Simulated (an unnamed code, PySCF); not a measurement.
# C3H7BrSi2: results and run times by method

C3H7BrSi2 (SMILES C=C1[SiH2]C[SiH]1Br) has 13 atoms, and is taken here as neutral and with spin multiplicity 1.

Neighbour distances include: Si–Br 2.23 Å, Si–C 1.90 to 1.93 Å, C–C 1.32 Å, Si–H 1.46 Å. Single points, computed with the unnamed code. Each run used 4 threads of an Arm Neoverse V1.
- r²SCAN-D4 (def2-SVP, 145 functions; no search from other starts): 2.6 s; energy −3270.98097 hartree
- HF (STO-3G, 58 functions): 0.26 s; energy −3232.20030 hartree

No ratio is drawn from the two times, since the runs differ in settings.

Neighbour distances include: Si–Br 2.23 Å, Si–C 1.90 to 1.93 Å, C–C 1.32 Å, Si–H 1.46 Å. NMR calculation with field gradients, run with PySCF 2.14.0 (with in-house routines). Settings: pcSseg-1 (175 functions); density fitting; PBE0. Result: mean C shielding 77.8 ppm, mean H shielding 27.19 ppm, HOMO–LUMO gap 6.27 eV.

The r²SCAN-D4/def2-SVP run was launched with `dft run input.yaml --threads 4 --pin off --max-ram 7830MiB --events-out events.jsonl --progress --plain --runs-dir runs`.

Times are wall-clock times, each measured once on a shared host, where other jobs can slow it. The unnamed code was a development build of December 2026, and later builds may differ in speed. Unless noted, its times include a search for a lower state from other starts. The results hold for the settings shown, and need not be converged.
